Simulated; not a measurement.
# What PBE and HSE06 cost for Mo31CuHS64

The system is a supercell of composition Mo31CuHS64 with a charge of −2 per cell. A run at the HSE06 level (97 atoms, 1×1×1 shifted k mesh) needed 46 s, on one NVIDIA H100 GPU and 4 threads of an AMD EPYC 7R13 (Zen 3), building on an earlier run. Every run below took under a minute.

Cell: 97 atoms, edges of 12.489, 12.489 and 12.083 Å, angles of 90°, 90° and 120°, 16.83 Å³ per atom. Single points with forces, computed with an electronic-structure code. Settings: no spin polarisation. Hardware for each run: one NVIDIA H100 GPU and 4 threads of an AMD EPYC 7R13 (Zen 3).

| Method | Basis | k mesh | Gap (eV) | Largest force (eV/Å) | Wall time | Notes |
| --- | --- | --- | --- | --- | --- | --- |
| PBE | PAW (an earlier set), 420 eV | 2×2×2 shifted | 0.16 | 0.107 | 17 s | started from an earlier run; also populations and analysis of states |
| r²SCAN | PAW (an earlier set), 500 eV | 1×1×1 shifted | 0.22 | 0.362 | 6.7 s |  |
| HSE06 | PAW (an earlier set), 420 eV | 1×1×1 shifted | 0.75 | 0.611 | 46 s | started from an earlier run; also populations and analysis of states |

No ratio to PBE is drawn for r²SCAN or HSE06, since the runs differ in settings.

Times are wall-clock times, each measured once on a host shared with other jobs, which makes it rough. Other jobs may have used the GPU too. The times of the program are those of a development build of December 2026. Gaps lie between the cell's highest filled and lowest empty level on the k mesh. The results hold for the settings shown, and need not be converged.
